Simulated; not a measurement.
# The cost of calculations on Ga64As63H

The system is a supercell of composition Ga64As63H. A run at the HSE06 level (128 atoms, 1×1×1 k mesh) took 71 s, on one NVIDIA H100 GPU and 4 threads of an AMD EPYC 7R13 (Zen 3), building on an earlier run. Every run below took under five minutes.

Cell: 128 atoms, edges of 16.023 Å, angles of 60°, 22.72 Å³ per atom. Single points with forces, computed with an electronic-structure code. Settings: no spin polarisation. Hardware for each run: one NVIDIA H100 GPU and 4 threads of an AMD EPYC 7R13 (Zen 3).
- PBE (plane waves to 420 eV with PAW (an earlier set); 2×2×2 shifted mesh; started from an earlier run; also populations and analysis of states): 73 s; gap 0.53 eV, largest force 0.135 eV/Å
- r²SCAN (plane waves to 500 eV with PAW (an earlier set); 2×2×2 shifted mesh): 27 s; gap 0.69 eV, largest force 0.311 eV/Å
- HSE06 (plane waves to 420 eV with PAW (an earlier set); 1×1×1 mesh; started from an earlier run; also populations and analysis of states): 71 s; largest force 0.502 eV/Å

No ratio to PBE is drawn for r²SCAN or HSE06, since the runs differ in settings. At one k point in this cell, the results of HSE06 may be off.

Times are wall-clock times, each measured once on a host shared with other jobs, which makes it rough. Other jobs may have used the GPU too. The times of the program are those of a development build of December 2026. Gaps lie between the cell's highest filled and lowest empty level on the k mesh. Results belong to these settings; their convergence is not shown here.
